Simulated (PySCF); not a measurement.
# C4H4F5O at 3 levels of theory: results, times and hardware

C4H4F5O (SMILES [O-]CCC(F)(F)C(F)(F)F) has 14 atoms, and is taken here with a charge of −1 and with spin multiplicity 1. An NMR calculation at the HSE06/pcSseg-1 level (190 basis functions) took 29 s in PySCF, on 1 thread of an Intel Xeon 6975P-C (Granite Rapids). Every run below took under five minutes.

Neighbour distances: C–F 1.32 to 1.39 Å, C–O 1.28 Å, C–C 1.49 to 1.63 Å, C–H 1.09 to 1.14 Å. NMR calculations, computed with PySCF 2.14.0 (with in-house routines). Settings: density fitting.

| Method | Basis | Mean C shielding (ppm) | Mean H shielding (ppm) | HOMO–LUMO gap (eV) | Wall time | Hardware | Notes |
| --- | --- | --- | --- | --- | --- | --- | --- |
| B97-D | STO-3G (54 functions) | 164.6 | 32.03 | 2.57 | 7.3 s | 1 thread, Intel Xeon 6975P-C (Granite Rapids) |  |
| HSE06 | pcSseg-1 (190 functions) | 86.5 | 27.50 | 4.89 | 29 s | 1 thread, Intel Xeon 6975P-C (Granite Rapids) | also field gradients |
| PBE0 | pcSseg-1 (190 functions) | 87.5 | 27.51 | 5.68 | 92 s | 1 thread, Intel Xeon at 2.5 GHz | also fields on a grid |

No ratio to B97-D/STO-3G is drawn for HSE06/pcSseg-1 or PBE0/pcSseg-1, since the runs differ in hardware or settings.

Times are wall-clock times, each measured once on a shared host, where other jobs can slow it. The results hold for the settings shown, and need not be converged.
